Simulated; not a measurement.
# La3YN4: results and run times by method

The system is a crystal of composition La3YN4. A run at the HSE06 level (8 atoms, 4×4×2 k mesh) finished in 3.0 min, on 4 threads of an Arm Neoverse V1. Every run below took under five minutes.

Cell: 8 atoms, space group Pm, edges of 5.691, 4.086 and 7.143 Å, angles of 90°, 20.76 Å³ per atom. Single points with forces, stress and bands on a path, computed with an electronic-structure code. Settings: no spin polarisation. Hardware for each run: 4 threads of an Arm Neoverse V1.

| Method | Basis | k mesh | Gap (eV) | Pressure (GPa) | Largest force (eV/Å) | Wall time | Notes |
| --- | --- | --- | --- | --- | --- | --- | --- |
| PBE | PAW, 420 eV | 4×6×4 | 1.41 | 0.5 | 0.041 | 19 s |  |
| r²SCAN | PAW, 500 eV | 4×6×4 | 1.76 | 0.0 | 0.002 | 21 s |  |
| HSE06 | PAW, 420 eV | 4×4×2 | 2.42 | −1.0 | 0.094 | 3.0 min | also fields on a grid |
| PBE0 | PAW, 420 eV | 4×4×2 | 3.10 | −0.9 | 0.095 | 3.1 min | also fields on a grid |

No ratio to PBE is drawn for r²SCAN, HSE06 or PBE0, since the runs differ in settings.

Starting cell: 8 atoms, space group Pm, edges of 5.833, 4.062 and 7.086 Å, angles of 90°, 20.99 Å³ per atom. Relaxation of cell and atoms, computed with an electronic-structure code. Further output: fields on a grid. Settings: plane waves to 500 eV with PAW; a 4×6×4 k mesh; no spin polarisation. r²SCAN took 2.1 min on 4 threads of an Arm Neoverse V1. Result: relaxed volume 20.76 Å³/atom, gap 1.76 eV.

The HSE06 run was launched with `dft run input.yaml --threads 4 --pin off --max-ram 6451MiB --backend cpu --events-out ev --progress --plain --runs-dir out`.

Times are wall-clock times, each measured once on a shared host, where other jobs can slow it. The program was a development build of December 2026, and later builds may differ in speed. Gaps are read on the k mesh, which can miss the band edges. The results hold for the settings shown, and need not be converged.
